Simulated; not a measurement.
# What PBE and CCSD(T) cost for CH10BNSi2

CH10BNSi2 (SMILES B[SiH2][SiH](C)N) has 15 atoms, and is taken here as neutral and with spin multiplicity 1. A run at the CCSD(T)/def2-TZVPP level (317 basis functions) finished in 4.3 min, on 4 threads of an AMD EPYC 9R45 (Zen 5). Every run below took under five minutes.

Neighbour distances include: Si–Si 2.38 Å, Si–N 1.73 Å, Si–C 1.87 Å, B–Si 1.98 Å. Single points, run with an electronic-structure code. Each run used 4 threads of an AMD EPYC 9R45 (Zen 5).

| Method | Basis | Energy (hartree) | Correlation energy (hartree) | HOMO–LUMO gap (eV) | Dipole (D) | Wall time | Notes |
| --- | --- | --- | --- | --- | --- | --- | --- |
| PBE-D4 | def2-TZVPP (317 functions) | −702.30428 | – | 2.55 | 1.26 | 1.4 s | also forces |
| r²SCAN-D4 | def2-TZVPP (317 functions) | −702.64825 | – | 3.03 | 1.17 | 2.2 s | also forces |
| B3LYP-D4 | def2-TZVPP (317 functions) | −702.85273 | – | 4.16 | 1.04 | 2.6 s | also forces |
| PBE0-D4 | def2-TZVPP (317 functions) | −702.38543 | – | 4.53 | – | 1.6 s |  |
| ωB97X-V | def2-TZVPP (317 functions) | −702.65086 | – | 8.83 | – | 3.9 s |  |
| B2PLYP | def2-TZVPP (317 functions) | −702.41487 | – | – | – | 3.0 s | 13 frozen orbitals |
| MP2 | def2-QZVPP (611 functions) | −701.58251 | −0.79760 | – | – | 13 s | 13 frozen orbitals |
| CCSD(T) | def2-TZVPP (317 functions) | −701.61008 | −0.84918 | – | – | 4.3 min | 13 frozen orbitals |

With matching settings and hardware, r²SCAN-D4/def2-TZVPP took about 1.5 times as long as PBE-D4/def2-TZVPP, and B3LYP-D4/def2-TZVPP about 1.8 times. No ratio to PBE-D4/def2-TZVPP is drawn for the other higher levels, since the runs differ in settings.

The CCSD(T)/def2-TZVPP run was launched with `dft run in.yaml --threads 4 --pin off --events-out ev --progress --plain --max-ram 10444MiB`.

Times are wall-clock times, each measured once on a host shared with other jobs, which makes it rough. The program was a development build of December 2026, and later builds may differ in speed. Unless noted, its times include a search for a lower state from other starts. Results belong to these settings; their convergence is not shown here.
